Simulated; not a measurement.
# What HF and r²SCAN cost for AgGeH4SO

AgGeH4SO has 8 atoms, and is taken here with a charge of +1 and with spin multiplicity 1. A run at the r²SCAN-D4/def2-SVP level (115 basis functions) finished in 2.5 s, on 2 threads of an Arm Neoverse V2. Every run below took under ten seconds.

Neighbour distances include: Ag–Ge 2.57 Å, Ag–O 2.52 Å, Ge–S 2.17 Å, Ge–H 1.57 Å. Single points, computed with an electronic-structure code. Each one ran with 2 threads of an Arm Neoverse V2.
- r²SCAN-D4 (def2-SVP, 115 functions; no search from other starts; core potential): 2.5 s; energy −2699.10559 hartree
- HF (STO-3G, 63 functions): 2.1 s; energy −7667.49094 hartree

No ratio is drawn from the two times, since the runs differ in settings.

The r²SCAN-D4/def2-SVP run was launched with `dft run input.yaml --threads 2 --pin off --max-ram 4350MiB --events-out events.jsonl --progress --plain --runs-dir runs`.

Each time is the wall time of a single run on a shared host, where other jobs can slow it. The program was a development build of December 2026, and later builds may differ in speed. Unless noted, its times include a search for a lower state from other starts. Results belong to these settings; their convergence is not shown here.
